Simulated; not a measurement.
# What PBE and PBE-QIDH cost for Cu3S

Cu3S has 4 atoms, and is taken here with a charge of +1 and with spin multiplicity 5, which need not be its ground state. A run at the PBE-QIDH/def2-TZVP level (172 basis functions) took 22 s, on 4 threads of an Intel Xeon 6975P-C (Granite Rapids), building on an earlier run.

Neighbour distances: Cu–Cu 2.33 Å, Cu–S 2.29 Å. Single points, computed with an electronic-structure code. Settings: unrestricted; no search from other starts. Hardware for each run: 4 threads of an Intel Xeon 6975P-C (Granite Rapids).
- PBE-D4 (def2-TZVP, 172 functions; started from an earlier run): 2.4 s; energy −5318.59139 hartree
- r²SCAN-D4 (def2-TZVP, 172 functions; started from an earlier run): 5.5 s; energy −5319.41508 hartree
- HF (STO-3G, 63 functions): 2.7 s; energy −5254.57358 hartree
- LC-ωPBE (def2-TZVP, 172 functions; started from an earlier run): 8.0 s; energy −5318.67408 hartree
- PBE0-D4 (def2-TZVP, 172 functions; started from an earlier run): 6.0 s; energy −5318.58310 hartree
- PBE-QIDH (def2-TZVP, 172 functions; 32 frozen orbitals; started from an earlier run): 22 s; energy −5317.59707 hartree

No ratio to PBE-D4/def2-TZVP is drawn for the higher levels, because of a start from an earlier run. ⟨S²⟩ of the unrestricted determinant reaches 8.47, against 6.00 for a pure spin state.

The PBE-QIDH/def2-TZVP run was launched with `dft run in.yaml --threads 4 --pin off --events-out ev --progress --plain --max-ram 4787MiB`.

Each time is the wall time of a single run on a host shared with other jobs, which makes it rough. The times of the program are those of a development build of December 2026. Results belong to these settings; their convergence is not shown here.
